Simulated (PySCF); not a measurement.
C5H6Ga at 3 levels of theory: results, times and hardware

C5H6Ga (SMILES C1=CCC=C1.[Ga+]) has 12 atoms, and is taken here with a charge of +1 and with spin multiplicity 1. A run at the B3LYP-D3(BJ)/def2-TZVP level (239 basis functions) took 15 s in PySCF, on 1 thread of an Arm Neoverse V1. Every run below took under a minute.

Neighbour distances: C–C 1.37 to 1.50 Å, C–H 1.09 to 1.11 Å. No bond of normal length joins C5H6 and Ga, which come within 2.69 Å. Single points, computed with PySCF 2.14.0 (with in-house routines). Settings: density fitting.

Method        Basis                      Energy (hartree)  HOMO–LUMO gap (eV)  Wall time  Hardware
B3LYP-D3(BJ)  def2-TZVP (239 functions)  −2118.88635       4.84                15 s       1 thread, Arm Neoverse V1
BHandHLYP     cc-pVDZ (127 functions)    −2118.57152       6.94                5.4 s      1 thread, Arm Neoverse V2
PBE0-D3(BJ)   def2-TZVP (239 functions)  −2118.32926       5.28                14 s       1 thread, Arm Neoverse V1

No ratio to B3LYP-D3(BJ)/def2-TZVP is drawn for BHandHLYP/cc-pVDZ, since the runs differ in hardware and settings.

Times are wall-clock times, each measured once on a shared host, where other jobs can slow it. Results belong to these settings; their convergence is not shown here.
